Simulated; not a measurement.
# Ba27Ti27HO81 at 2 levels of theory: results, times and hardware

The system is a supercell of composition Ba27Ti27HO81 with a charge of +1 per cell. A run at the HSE06 level (136 atoms, 1×1×1 shifted k mesh) finished in 4.2 min, on one NVIDIA H100 GPU and 4 threads of an AMD EPYC 7R13 (Zen 3).

Cell: 136 atoms, edges of 11.911 Å, angles of 90°, 12.42 Å³ per atom. Single point with forces, populations and analysis of states, run with an electronic-structure code. Settings: plane waves to 420 eV with PAW; a 1×1×1 shifted k mesh; no spin polarisation; symmetry off. HSE06 took 4.2 min on one NVIDIA H100 GPU and 4 threads of an AMD EPYC 7R13 (Zen 3). Result: gap 3.97 eV, largest force 0.891 eV/Å.

The forces show that the atoms are well away from equilibrium.

Starting cell: 136 atoms, edges of 11.911 Å, angles of 90°, 12.42 Å³ per atom. Its atoms' positions may differ from those above. Relaxation of the atoms, computed with an electronic-structure code. Further output: populations. Settings: plane waves to 420 eV with PAW; a 1×1×1 shifted k mesh; no spin polarisation; symmetry off. PBEsol took 1.8 min on one NVIDIA H100 GPU and 4 threads of an AMD EPYC 7R13 (Zen 3). Result: gap 2.46 eV.

The HSE06 run was launched with `dft run in.yaml --threads 4 --pin off --max-ram 42750MiB --runs-dir r --events-out ev --progress --plain --backend cuda --devices 0, --max-vram 37GiB`.

Times are wall-clock times, each measured once on a shared host, where other jobs can slow it. Other jobs may have used the GPU too. The program was a development build of December 2026, and later builds may differ in speed. Gaps lie between the cell's highest filled and lowest empty level on the k mesh. Results belong to these settings; their convergence is not shown here.
